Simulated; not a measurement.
Timings for CH5BInN: revPBE and BHLYP

CH5BInN (SMILES [InH2][B]1CN1) has 9 atoms, and is taken here as neutral and with spin multiplicity 3, which need not be its ground state. A run at the BHLYP-D3(BJ)-ATM/def2-SVP level (93 basis functions) took 6.0 s, on 2 threads of an Arm Neoverse V2. Every run below took under five minutes.

Neighbour distances include: In–B 2.21 Å, C–N 1.45 Å, B–N 1.35 Å, B–C 1.59 Å. Single point with forces, run with an electronic-structure code. Settings: def2-SVP (93 functions); unrestricted; core potential. BHLYP-D3(BJ)-ATM took 6.0 s on 2 threads of an Arm Neoverse V2. Result: energy −310.39757 hartree, dipole 5.71 D.

Another geometry was used too. Neighbour distances include: In–B 2.07 Å, C–N 1.07 Å, B–N 1.41 Å, B–C 1.23 Å. No bond of normal length joins CH3BInN, H and H, which come within 1.40 Å. The geometry need not be a minimum. Single point, run with an electronic-structure code. Settings: ANO-RCC-VTZP (228 functions); unrestricted. revPBE took 69 s on 2 threads of an Arm Neoverse V2. Result: energy −6001.06664 hartree.

The BHLYP-D3(BJ)-ATM/def2-SVP run was launched with:
    dft run in.yaml --threads 2 --pin off --events-out ev --progress --plain --max-ram 4352MiB

Times are wall-clock times, each measured once on a shared host, where other jobs can slow it. The program was a development build of December 2026, and later builds may differ in speed. Unless noted, its times include a search for a lower state from other starts. Results belong to these settings; their convergence is not shown here.
